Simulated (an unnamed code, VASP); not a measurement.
# Cd4Se3S: results and run times by method

The system is an interface cell of composition Cd4Se3S. A run at the HSE06 level (8 atoms, 4×4×1 k mesh) finished in 25 s in the unnamed code, on 7 threads of an Arm Neoverse V2.

Cell: 8 atoms, edges of 4.124, 4.124 and 14.289 Å, angles of 90°, 90° and 120°. Single points with forces, populations and analysis of states, run with the unnamed code. Settings: a 4×4×1 k mesh; no spin polarisation. Each one ran with 7 threads of an Arm Neoverse V2.

| Method | Basis | Gap (eV) | Largest force (eV/Å) | Wall time |
| --- | --- | --- | --- | --- |
| r²SCAN | PAW, 500 eV | 1.06 | 0.052 | 2.8 s |
| HSE06 | PAW, 420 eV | 1.55 | 0.038 | 25 s |

No cost ratio is given, since the runs differ in settings.

The cell is the same as above. Single points with forces and stress, computed with VASP 6.6.1. Settings: no spin polarisation.

| Method | Basis | k mesh | Gap (eV) | Largest force (eV/Å) | Hardware |
| --- | --- | --- | --- | --- | --- |
| PBEsol | PAW (Cd, S, Se), 400 eV | 6×6×2 | 0.46 | 0.008 | 1 MPI rank, Intel Xeon |
| r²SCAN | PAW (Cd, S, Se), 440 eV | 4×4×1 | 1.05 | 0.059 | 1 MPI rank, AMD EPYC (Zen 5) |

Each step of the r²SCAN (VASP) run was launched with `mpirun -np 1 vasp_std > vasp.out`.

Times are wall-clock times, each measured once on a shared host, where other jobs can slow it. The unnamed code was a development build of December 2026, and later builds may differ in speed. Gaps lie between the cell's highest filled and lowest empty level on the k mesh. Results belong to these settings; their convergence is not shown here.
